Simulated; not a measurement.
# GaBSiNH5: results and run times by method

GaBSiNH5 has 9 atoms, and is taken here as neutral and with spin multiplicity 1. A run at the CCSD(T)/def2-TZVPP level (222 basis functions) needed 3.1 min, on 2 threads of an Arm Neoverse V1. Every run below took under five minutes.

Neighbour distances include: Ga–B 2.24 Å, Si–N 1.75 Å, B–N 1.41 Å, Si–H 1.48 to 1.49 Å. Single points, run with an electronic-structure code. Each run used 2 threads of an Arm Neoverse V1.

| Method | Basis | Energy (hartree) | Correlation energy (hartree) | HOMO–LUMO gap (eV) | Dipole (D) | Wall time | Notes |
| --- | --- | --- | --- | --- | --- | --- | --- |
| LDA | def2-TZVPP (222 functions) | −2292.04121 | – | 1.16 | – | 2.1 s |  |
| revPBE-D4 | def2-TZVPP (222 functions) | −2296.79470 | – | 1.30 | – | 3.7 s |  |
| B97M-V | def2-TZVPP (222 functions) | −2296.55417 | – | 1.48 | – | 16 s |  |
| r²SCAN-D4 | def2-TZVPP (222 functions) | −2296.90710 | – | 1.58 | 1.46 | 8.5 s | also forces |
| HSE06-D4 | def2-TZVPP (222 functions) | −2296.51251 | – | 2.19 | – | 6.5 s |  |
| LC-ωPBE | def2-TZVPP (222 functions) | −2296.58879 | – | 7.40 | – | 4.9 s |  |
| PBE0-D4 | def2-TZVPP (222 functions) | −2296.52502 | – | 2.95 | – | 6.0 s |  |
| B2PLYP | def2-TZVPP (222 functions) | −2296.44386 | – | – | – | 12 s | 16 frozen orbitals |
| MP2 | def2-QZVPP (423 functions) | −2295.24855 | −0.90996 | – | – | 51 s | 16 frozen orbitals |
| RPA@PBE | def2-TZVPP (222 functions) | −2295.30673 | −1.08419 | – | – | 11 s | 16 frozen orbitals |
| CCSD(T) | def2-TZVPP (222 functions) | −2294.98459 | −0.69931 | – | – | 3.1 min | 16 frozen orbitals |

On like hardware and at like settings, B2PLYP/def2-TZVPP took about 5.7 times as long as LDA/def2-TZVPP, RPA@PBE/def2-TZVPP about 5.0 times and CCSD(T)/def2-TZVPP about 88 times. No ratio to LDA/def2-TZVPP is drawn for r²SCAN-D4/def2-TZVPP or MP2/def2-QZVPP, since the runs differ in settings.

Neighbour distances at the start include: Ga–B 2.25 Å, Si–N 1.78 Å, B–N 1.42 Å, Si–H 1.50 to 1.51 Å. Geometry optimisations, run with an electronic-structure code.

| Method | Basis | Energy (hartree) | Dipole (D) | Wall time | Hardware |
| --- | --- | --- | --- | --- | --- |
| r²SCAN-D4 | def2-SVP (103 functions) | −2296.46731 | 1.75 | 90 s | 1 thread, Arm Neoverse V1 |
| PBE0-D4 | def2-TZVP (177 functions) | −2296.52344 | 1.42 | 91 s | 2 threads, Arm Neoverse V1 |

No cost ratio is given, since the runs differ in hardware and settings.

The CCSD(T)/def2-TZVPP run was launched with `dft run in.yaml --threads 2 --pin off --events-out ev --progress --plain --max-ram 4352MiB`.

Times are wall-clock times, each measured once on a shared host, where other jobs can slow it. The program was a development build of December 2026, and later builds may differ in speed. Unless noted, its times include a search for a lower state from other starts. The results hold for the settings shown, and need not be converged.
